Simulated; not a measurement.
Timings for SnGe31: PBEsol and r²SCAN

The system is a periodic cell of composition SnGe31. A run at the r²SCAN level (32 atoms, 6×6×6 k mesh) took 2.3 min, on 8 threads of an AMD EPYC 7R43 (Zen 3). Every run below took under five minutes.

Cell: 32 atoms, space group I-43m, edges of 9.879 Å, angles of 109.5°, 23.20 Å³ per atom. Single points with forces, stress and bands on a path, run with an electronic-structure code. Settings: a 6×6×6 k mesh; no spin polarisation.

Method  Basis        Gap (eV)  Pressure (GPa)  Largest force (eV/Å)  Wall time  Hardware
PBEsol  PAW, 420 eV  none      0.0             0.001                 33 s       8 threads, Intel Xeon 6975P-C (Granite Rapids)
r²SCAN  PAW, 500 eV  0.24      0.0             0.016                 2.3 min    8 threads, AMD EPYC 7R43 (Zen 3)

No cost ratio is given, since the runs differ in hardware and settings.

The r²SCAN run was launched with:
    dft run input.yaml --threads 8 --pin off --max-ram 22528MiB --backend cpu --events-out ev --progress --plain --runs-dir out

Each time is the wall time of a single run on a host shared with other jobs, which makes it rough. The times of the program are those of a development build of December 2026. Gaps are read on the k mesh, which can miss the band edges. The results hold for the settings shown, and need not be converged.
